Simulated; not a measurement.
What SVWN5 and r²SCANh cost for CH4B2ClF

CH4B2ClF has 9 atoms, and is taken here with a charge of +1 and with spin multiplicity 2. A run at the r²SCANh/def2-mTZVPP level (128 basis functions) needed 8.5 s, on 2 threads of an Arm Neoverse V1.

Neighbour distances include: B–Cl 1.75 Å, B–F 1.34 Å, B–C 1.56 Å, B–B 1.70 Å. Single points, computed with an electronic-structure code. Settings: unrestricted. Hardware for each run: 2 threads of an Arm Neoverse V1.

Method   Basis                         Energy (hartree)  Wall time  Notes
SVWN5    x2c-TZVPPall (222 functions)  −648.52139        3.7 s
r²SCANh  def2-mTZVPP (128 functions)   −649.90886        8.5 s
ωB97X    def2-mTZVP (110 functions)    −649.98154        56 s       also forces

No ratio to SVWN5/x2c-TZVPPall is drawn for r²SCANh/def2-mTZVPP or ωB97X/def2-mTZVP, since the runs differ in settings.

The r²SCANh/def2-mTZVPP run was launched with:
    dft run in.yaml --threads 2 --pin off --events-out ev --progress --plain --max-ram 4352MiB

Times are wall-clock times, each measured once on a host shared with other jobs, which makes it rough. The times of the program are those of a development build of December 2026. Unless noted, its times include a search for a lower state from other starts. Results belong to these settings; their convergence is not shown here.
